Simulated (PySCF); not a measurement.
# The cost of calculations on C3H7BClCuOS

C3H7BClCuOS has 15 atoms, and is taken here as neutral and with spin multiplicity 1. An NMR calculation at the PBE0/pcSseg-1 level (213 basis functions) finished in 61 s in PySCF, on 1 thread of an Intel Xeon 6975P-C (Granite Rapids).

Neighbour distances include: Cu–Cl 2.04 Å, Cu–C 1.97 to 2.01 Å, C–S 1.83 Å, B–S 1.81 Å. NMR calculations with field gradients and a triplet excitation, computed with PySCF 2.14.0 (with in-house routines). Settings: density fitting. Hardware for each run: 1 thread of an Intel Xeon 6975P-C (Granite Rapids).

| Method | Basis | Mean C shielding (ppm) | Mean H shielding (ppm) | HOMO–LUMO gap (eV) | Wall time |
| --- | --- | --- | --- | --- | --- |
| PBE0 | pcSseg-1 (213 functions) | 108.5 | 27.61 | 4.85 | 61 s |
| WP04 | 6-31G (112 functions) | 125.0 | 29.68 | 3.89 | 28 s |

No ratio is drawn from the two times, since the runs differ in settings.

Each time is the wall time of a single run on a shared host, where other jobs can slow it. The results hold for the settings shown, and need not be converged.
